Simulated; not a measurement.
# C5H5ClOSi: results and run times by method

C5H5ClOSi (SMILES O=CC1=C[SiH2]C(Cl)=C1) has 13 atoms, and is taken here as neutral and with spin multiplicity 1. A run at the r²SCAN-D4/def2-SVP level (145 basis functions) needed 8.4 s, on 2 threads of an Intel Xeon at 2.5 GHz (Skylake/Cascade Lake).

Neighbour distances include: C–Cl 1.71 Å, Si–C 1.88 to 1.91 Å, C–O 1.20 Å, C–C 1.34 to 1.47 Å. Single points, run with an electronic-structure code. Each run used 2 threads of an Intel Xeon at 2.5 GHz (Skylake/Cascade Lake).

| Method | Basis | Energy (hartree) | HOMO–LUMO gap (eV) | Wall time | Notes |
| --- | --- | --- | --- | --- | --- |
| r²SCAN-D4 | def2-SVP (145 functions) | −1017.76508 | 2.56 | 8.4 s | no search from other starts |
| HF | STO-3G (53 functions) | −1003.89189 | – | 1.6 s |  |

No ratio is drawn from the two times, since the runs differ in settings.

The r²SCAN-D4/def2-SVP run was launched with `dft run input.yaml --threads 2 --pin off --max-ram 5220MiB --events-out events.jsonl --progress --plain --runs-dir runs`.

Times are wall-clock times, each measured once on a shared host, where other jobs can slow it. The program was a development build of December 2026, and later builds may differ in speed. Unless noted, its times include a search for a lower state from other starts. Results belong to these settings; their convergence is not shown here.
